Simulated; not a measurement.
# Ga32SiP31 at 2 levels of theory: results, times and hardware

The system is a supercell of composition Ga32SiP31 with a charge of −1 per cell. A run at the HSE06 level (64 atoms, 1×1×1 shifted k mesh) took 21 s, on one NVIDIA GB200 GPU and 8 threads of an Arm Neoverse V2. Every run below took under a minute.

Cell: 64 atoms, edges of 10.877 Å, angles of 90°, 20.11 Å³ per atom. Single point with forces, populations and analysis of states, computed with an electronic-structure code. Settings: plane waves to 420 eV with PAW; a 1×1×1 shifted k mesh; no spin polarisation; symmetry off. HSE06 took 21 s on one NVIDIA GB200 GPU and 8 threads of an Arm Neoverse V2. Result: gap 2.65 eV, largest force 0.047 eV/Å.

Starting cell: 64 atoms, edges of 10.877 Å, angles of 90°, 20.11 Å³ per atom. Its atoms' positions may differ from those above. Relaxation of the atoms, run with an electronic-structure code. Further output: populations. Settings: plane waves to 420 eV with PAW; a 1×1×1 shifted k mesh; no spin polarisation; symmetry off. PBEsol took 3.3 s on one NVIDIA GB200 GPU and 8 threads of an Arm Neoverse V2. Result: gap 1.78 eV.

The HSE06 run was launched with `dft run in.yaml --threads 8 --pin off --max-ram 118750MiB --runs-dir r --events-out ev --progress --plain --backend cuda --devices 0, --max-vram 170GiB`.

Times are wall-clock times, each measured once on a shared host, where other jobs can slow it. Other jobs may have used the GPU too. The times of the program are those of a development build of December 2026. Gaps lie between the cell's highest filled and lowest empty level on the k mesh. The results hold for the settings shown, and need not be converged.
